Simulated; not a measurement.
# How long does B3LYP take for HfH4O3ClF?

HfH4O3ClF has 10 atoms, and is taken here as neutral and with spin multiplicity 1. A geometry optimisation at the B3LYP-D4/def2-SVP level (126 basis functions) took 19 s, on 4 threads of an Arm Neoverse V2. Every run below took under a minute.

Neighbour distances at the start: Hf–F 1.92 Å, Hf–O 1.93 to 2.03 Å, Cl–H 1.34 Å, O–H 0.96 Å. No bond of normal length joins HfH3O3F and HCl, which come within 2.20 Å. Geometry optimisation, run with an electronic-structure code. Settings: def2-SVP (126 functions); core potential. B3LYP-D4 took 19 s on 4 threads of an Arm Neoverse V2. Result: energy −836.08177 hartree, dipole 0.87 D.

Neighbour distances at the start: Hf–F 1.97 Å, Hf–O 1.94 Å, Cl–H 1.34 Å, O–H 0.97 Å. No bond of normal length joins HfH3O3F and HCl, which come within 2.12 Å. Geometry optimisation, computed with an electronic-structure code. Settings: def2-SVP (126 functions); core potential. PBE took 32 s on 4 threads of an Arm Neoverse V1. Result: energy −835.53561 hartree, dipole 3.52 D.

The B3LYP-D4 run was launched with `dft run input.yaml --threads 4 --pin off --max-ram 5120MiB --backend cpu --events-out ev --progress --plain --runs-dir out`.

Times are wall-clock times, each measured once on a shared host, where other jobs can slow it. The program was a development build of December 2026, and later builds may differ in speed. Unless noted, its times include a search for a lower state from other starts. Results belong to these settings; their convergence is not shown here.
